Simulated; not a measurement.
# CH7BSSi at 2 levels of theory: results, times and hardware

CH7BSSi (SMILES CSB[SiH3]) has 11 atoms, and is taken here as neutral and with spin multiplicity 3, which need not be its ground state. A run at the B3LYP/cc-pVTZ level (226 basis functions) needed 13 s, on 2 threads of an Arm Neoverse V2. Every run below took under a minute.

Neighbour distances include: C–S 1.81 Å, B–S 1.75 Å, B–Si 2.01 Å, Si–H 1.49 Å. Single point with forces, run with an electronic-structure code. Settings: x2c-TZVPPall (244 functions); unrestricted. B3LYP5 took 25 s on 2 threads of an Arm Neoverse V2. Result: energy −756.33887 hartree, dipole 3.70 D.

Another geometry was used too. Neighbour distances include: C–S 1.91 Å, B–S 1.41 Å, B–Si 2.32 Å, Si–H 1.24 to 1.48 Å. No bond of normal length joins CH6BSSi and H, which come within 1.82 Å. The geometry need not be a minimum. Single point, computed with an electronic-structure code. Settings: cc-pVTZ (226 functions); unrestricted. B3LYP took 13 s on 2 threads of an Arm Neoverse V2. Result: energy −754.60442 hartree.

The B3LYP/cc-pVTZ run was launched with `dft run in.yaml --threads 2 --pin off --events-out ev --progress --plain --max-ram 4352MiB`.

Each time is the wall time of a single run on a host shared with other jobs, which makes it rough. The program was a development build of December 2026, and later builds may differ in speed. Unless noted, its times include a search for a lower state from other starts. Results belong to these settings; their convergence is not shown here.
